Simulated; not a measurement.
Timings for CH5BF2N2: LDA, CCSD(T) and more

CH5BF2N2 (SMILES NB(F)C(N)F) has 11 atoms, and is taken here as neutral and with spin multiplicity 1. A run at the CCSD(T)/def2-TZVPP level (256 basis functions) finished in 3.1 min, on 4 threads of an Arm Neoverse V2.

Neighbour distances include: C–F 1.42 Å, B–F 1.33 Å, C–N 1.41 Å, B–N 1.39 Å. Single points, run with an electronic-structure code. Each one ran with 4 threads of an Arm Neoverse V2.

Method        Basis                       Energy (hartree)  Correlation energy (hartree)  HOMO–LUMO gap (eV)  Dipole (D)  Wall time  Notes
LDA           def2-TZVPP (256 functions)  −372.62726        –                             5.91                –           1.5 s
BLYP-D4       def2-TZVPP (256 functions)  −375.36783        –                             5.92                –           1.7 s
B97M-V        def2-TZVPP (256 functions)  −375.35280        –                             6.75                –           7.0 s
r²SCAN-D4     def2-TZVPP (256 functions)  −375.25276        –                             6.75                3.30        3.7 s      also forces
CAM-B3LYP-D4  def2-TZVPP (256 functions)  −375.31524        –                             10.80               –           2.5 s
HSE06-D4      def2-TZVPP (256 functions)  −375.02286        –                             7.68                –           2.4 s
PBE0-D4       def2-TZVPP (256 functions)  −375.04086        –                             8.47                –           2.7 s
PBE-QIDH      def2-TZVPP (256 functions)  −374.98714        –                             –                   –           4.2 s      6 frozen orbitals
MP2           def2-QZVPP (492 functions)  −374.81637        −1.28079                      –                   –           18 s       6 frozen orbitals
RPA@PBE       def2-TZVPP (256 functions)  −375.29175        −1.83943                      –                   –           4.5 s      6 frozen orbitals
CCSD(T)       def2-TZVPP (256 functions)  −374.77127        −1.25250                      –                   –           3.1 min    6 frozen orbitals

On like hardware and at like settings, PBE-QIDH/def2-TZVPP took about 2.8 times as long as LDA/def2-TZVPP, RPA@PBE/def2-TZVPP about 2.9 times and CCSD(T)/def2-TZVPP about 120 times. No ratio to LDA/def2-TZVPP is drawn for r²SCAN-D4/def2-TZVPP or MP2/def2-QZVPP, since the runs differ in settings.

The CCSD(T)/def2-TZVPP run was launched with:
    dft run in.yaml --threads 4 --pin off --events-out ev --progress --plain --max-ram 10444MiB

Each time is the wall time of a single run on a shared host, where other jobs can slow it. The program was a development build of December 2026, and later builds may differ in speed. Unless noted, its times include a search for a lower state from other starts. Results belong to these settings; their convergence is not shown here.
